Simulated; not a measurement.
# Ta36N59H at 2 levels of theory: results, times and hardware

The system is a supercell of composition Ta36N59H with a charge of −1 per cell. A run at the r²SCAN level (96 atoms, 1×1×1 k mesh) needed 15 s, on one NVIDIA H100 GPU and 4 threads of an AMD EPYC 7R13 (Zen 3).

Cell: 96 atoms, edges of 11.632, 10.924 and 10.235 Å, angles of 90°, 90° and 110.8°, 12.67 Å³ per atom. Single points with forces, run with an electronic-structure code. Settings: spin-polarised; total moment held. Each run used one NVIDIA H100 GPU and 4 threads of an AMD EPYC 7R13 (Zen 3).
- PBEsol (plane waves to 420 eV with PAW (an earlier set); 2×2×2 shifted mesh; started from an earlier run; also populations, field gradients and analysis of states): 34 s; no gap, largest force 0.475 eV/Å, net moment 1.00 μB
- r²SCAN (plane waves to 500 eV with PAW (an earlier set); 1×1×1 mesh): 15 s; gap 0.14 eV, largest force 0.356 eV/Å, net moment 1.00 μB

No ratio is drawn from the two times, since the runs differ in settings.

Each time is the wall time of a single run on a shared host, where other jobs can slow it. Other jobs may have used the GPU too. The times of the program are those of a development build of December 2026. With spin, its times can include a search for a lower state. Gaps lie between the cell's highest filled and lowest empty level on the k mesh. The results hold for the settings shown, and need not be converged.
